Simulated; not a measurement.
# Ga2As3: results and run times by method

The system is a crystal of composition Ga2As3. A run at the r²SCAN level (5 atoms, 12×12×12 k mesh) took 49 s, on 1 thread of an Intel Xeon 6975P-C (Granite Rapids). Every run below took under a minute.

Starting cell: 5 atoms, space group R-3m, edges of 8.758 Å, angles of 24.2°, 19.79 Å³ per atom. Relaxation of cell and atoms, run with an electronic-structure code. Settings: plane waves to 420 eV with PAW; a 6×6×6 k mesh; no spin polarisation. PBE took 37 s on 1 thread of an Intel Xeon 6975P-C (Granite Rapids). Result: relaxed volume 20.54 Å³/atom, no gap.

Another cell: 5 atoms, space group R-3m, edges of 8.378 Å, angles of 26.6°, 20.77 Å³ per atom. Single point with forces and stress, run with an electronic-structure code. Settings: plane waves to 500 eV with PAW; a 12×12×12 k mesh; no spin polarisation. r²SCAN took 49 s on 1 thread of an Intel Xeon 6975P-C (Granite Rapids). Result: no gap, pressure −2.3 GPa, largest force 0.111 eV/Å.

The r²SCAN run was launched with `dft run input.yaml --threads 1 --pin off --max-ram 2560MiB --backend cpu --events-out ev --progress --plain --runs-dir out`.

Times are wall-clock times, each measured once on a host shared with other jobs, which makes it rough. The program was a development build of December 2026, and later builds may differ in speed. The results hold for the settings shown, and need not be converged.
